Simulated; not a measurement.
Timings for C4H7NSSi2: HF and r²SCAN

C4H7NSSi2 (SMILES N#CC1([SiH2]S[SiH3])C=C1) has 15 atoms, and is taken here as neutral and with spin multiplicity 1. A run at the r²SCAN-D4/def2-SVP level (159 basis functions) took 2.5 s, on 4 threads of an Arm Neoverse V1.

Neighbour distances include: Si–S 2.15 Å, Si–C 1.89 Å, C–N 1.15 Å, C–C 1.29 to 1.53 Å. Single points, computed with an electronic-structure code. Hardware for each run: 4 threads of an Arm Neoverse V1.

Method     Basis                     Energy (hartree)  Wall time  Notes
r²SCAN-D4  def2-SVP (159 functions)  −1187.83038       2.5 s      no search from other starts
HF         STO-3G (59 functions)     −1171.73048       0.26 s

No cost ratio is given, since the runs differ in settings.

The r²SCAN-D4/def2-SVP run was launched with:
    dft run input.yaml --threads 4 --pin off --max-ram 7830MiB --events-out events.jsonl --progress --plain --runs-dir runs

Times are wall-clock times, each measured once on a host shared with other jobs, which makes it rough. The times of the program are those of a development build of December 2026. Unless noted, its times include a search for a lower state from other starts. Results belong to these settings; their convergence is not shown here.
